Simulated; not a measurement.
# What PBE and CCSDT(Q) cost for GaBNH

GaBNH has 4 atoms, and is taken here as neutral and with spin multiplicity 5, which need not be its ground state. A run at the CCSDT(Q)/cc-pVDZ level (60 basis functions) took 2.1 min, on 1 thread of an Arm Neoverse V1. Every run below took under five minutes.

Neighbour distances: Ga–N 1.79 Å, Ga–B 1.95 Å, B–H 1.18 Å. Single points, computed with an electronic-structure code. Settings: cc-pVDZ (60 functions); unrestricted. Each run used 1 thread of an Arm Neoverse V1.

| Method | Energy (hartree) | Correlation energy (hartree) | Wall time | Notes |
| --- | --- | --- | --- | --- |
| PBE | −2004.37819 | – | 3.2 s |  |
| r²SCAN | −2004.72621 | – | 8.5 s |  |
| HF | −2002.76255 | – | 3.0 s |  |
| B3LYP | −2004.82846 | – | 3.3 s |  |
| PBE0 | −2004.42923 | – | 3.7 s |  |
| ωB97M-V | −2004.63750 | – | 17 s |  |
| B2PLYP | −2004.27459 | – | 5.5 s | 16 frozen orbitals |
| RPA@PBE | −2003.12924 | −0.40461 | 6.0 s | 16 frozen orbitals |
| CCSD(T) | −2003.00804 | −0.24549 | 8.0 s | 16 frozen orbitals |
| CCSDT(Q) | −2003.01041 | −0.24785 | 2.1 min | 16 frozen orbitals |

No ratio to PBE is drawn for the higher levels, because of searches for a lower state. CCSDT(Q) lies 2.37 millihartree below CCSD(T).

The CCSDT(Q) run was launched with `dft run in.yaml --threads 1 --pin off --events-out ev --progress --plain --max-ram 2393MiB`.

Each time is the wall time of a single run on a shared host, where other jobs can slow it. The program was a development build of December 2026, and later builds may differ in speed. Unless noted, its times include a search for a lower state from other starts. Results belong to these settings; their convergence is not shown here.
